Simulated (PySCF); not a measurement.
# C2H6AlClNa: results and run times by method

C2H6AlClNa has 11 atoms, and is taken here with a charge of +1 and with spin multiplicity 1. A run at the B3LYP-D3(BJ)/def2-TZVP level (204 basis functions) finished in 5.7 s in PySCF, on 1 thread of an Intel Xeon Platinum 8581C (Emerald Rapids).

Neighbour distances: Al–Cl 2.23 Å, Na–Cl 2.55 Å, Al–C 1.93 Å, C–H 1.10 Å. Single points, computed with PySCF 2.14.0 (with in-house routines). Settings: def2-TZVP (204 functions); density fitting. Each one ran with 1 thread of an Intel Xeon Platinum 8581C (Emerald Rapids).
- LDA: 8.5 s; energy −940.56180 hartree, HOMO–LUMO gap 4.39 eV
- BLYP-D3(BJ): 11 s; energy −944.67510 hartree, HOMO–LUMO gap 3.83 eV
- B3LYP-D3(BJ): 5.7 s; energy −944.78043 hartree, HOMO–LUMO gap 5.41 eV
- CAM-B3LYP-D3(BJ): 6.9 s; energy −944.67538 hartree, HOMO–LUMO gap 7.82 eV
- PBE0-D3(BJ): 6.2 s; energy −944.24800 hartree, HOMO–LUMO gap 6.05 eV

On like hardware and at like settings, PBE0-D3(BJ) took about 0.73 times as long as LDA. A ratio under one can come from fewer iterations or a quieter host.

Times are wall-clock times, each measured once on a shared host, where other jobs can slow it. Results belong to these settings; their convergence is not shown here.
